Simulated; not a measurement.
# What PBE and CCSD(T) cost for Ba2O

Ba2O has 3 atoms, and is taken here as neutral and with spin multiplicity 3, which need not be its ground state. A run at the CCSD(T)/def2-TZVPP level (111 basis functions) took 8.5 s, on 4 threads of an Arm Neoverse V1, building on an earlier run. Every run below took under a minute.

Neighbour distances: Ba–Ba 4.37 Å, Ba–O 2.18 Å. Single points, computed with an electronic-structure code. Settings: unrestricted; core potential; started from an earlier run. Each run used 4 threads of an Arm Neoverse V1.

| Method | Basis | Energy (hartree) | Correlation energy (hartree) | Wall time | Notes |
| --- | --- | --- | --- | --- | --- |
| LDA | def2-TZVP (111 functions) | −125.63993 | – | 0.90 s | no search from other starts |
| PBE-D4 | def2-TZVP (111 functions) | −126.27039 | – | 2.1 s | no search from other starts |
| B97M-V | def2-TZVP (111 functions) | −126.29424 | – | 9.0 s | no search from other starts |
| r²SCAN-D4 | def2-TZVP (111 functions) | −126.28563 | – | 4.3 s | no search from other starts |
| HF | def2-TZVP (111 functions) | −125.19960 | – | 0.55 s | no search from other starts |
| PBE0-D4 | def2-TZVP (111 functions) | −126.21938 | – | 3.5 s |  |
| ωB97M-V | def2-TZVP (111 functions) | −126.12692 | – | 28 s | no search from other starts |
| PBE-QIDH | def2-TZVP (111 functions) | −126.05848 | – | 4.7 s | 1 frozen orbital; no search from other starts |
| MP2 | def2-TZVP (111 functions) | −125.77459 | −0.57498 | 0.65 s | 1 frozen orbital; no search from other starts |
| RPA@PBE | def2-TZVP (111 functions) | −126.06578 | −0.90104 | 2.8 s | 1 frozen orbital; no search from other starts |
| CCSD(T) | def2-TZVPP (111 functions) | −125.81208 | −0.61248 | 8.5 s | 1 frozen orbital; no search from other starts |

No ratio to PBE-D4/def2-TZVP is drawn for the higher levels, because of different settings or a start from an earlier run.

The CCSD(T)/def2-TZVPP run was launched with `dft run in.yaml --threads 4 --pin off --events-out ev --progress --plain --max-ram 3916MiB`.

Times are wall-clock times, each measured once on a shared host, where other jobs can slow it. The times of the program are those of a development build of December 2026. Unless noted, its times include a search for a lower state from other starts. Results belong to these settings; their convergence is not shown here.
